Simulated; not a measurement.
# Mg2ZnS3: results and run times by method

The system is a crystal of composition Mg2ZnS3. A run at the r²SCAN level (6 atoms, 10×10×10 k mesh) finished in 22 s, on 2 threads of an Arm Neoverse V2. Every run below took under a minute.

Cell: 6 atoms, space group I4/mmm, edges of 8.157 Å, angles of 154.2°, 154.2° and 36.9°, 17.16 Å³ per atom. Single points with forces, stress and bands on a path, run with an electronic-structure code. Settings: a 10×10×10 k mesh; no spin polarisation. Each one ran with 2 threads of an Arm Neoverse V2.

| Method | Basis | Gap (eV) | Pressure (GPa) | Largest force (eV/Å) | Wall time |
| --- | --- | --- | --- | --- | --- |
| PBE | PAW, 420 eV | 1.29 | 1.5 | 0.025 | 7.7 s |
| r²SCAN | PAW, 500 eV | 1.76 | 0.0 | 0.002 | 22 s |

No ratio is drawn from the two times, since the runs differ in settings.

The r²SCAN run was launched with `dft run input.yaml --threads 2 --pin off --max-ram 3686MiB --backend cpu --events-out ev --progress --plain --runs-dir out`.

Times are wall-clock times, each measured once on a shared host, where other jobs can slow it. The times of the program are those of a development build of December 2026. Gaps are read on the k mesh, which can miss the band edges. The results hold for the settings shown, and need not be converged.
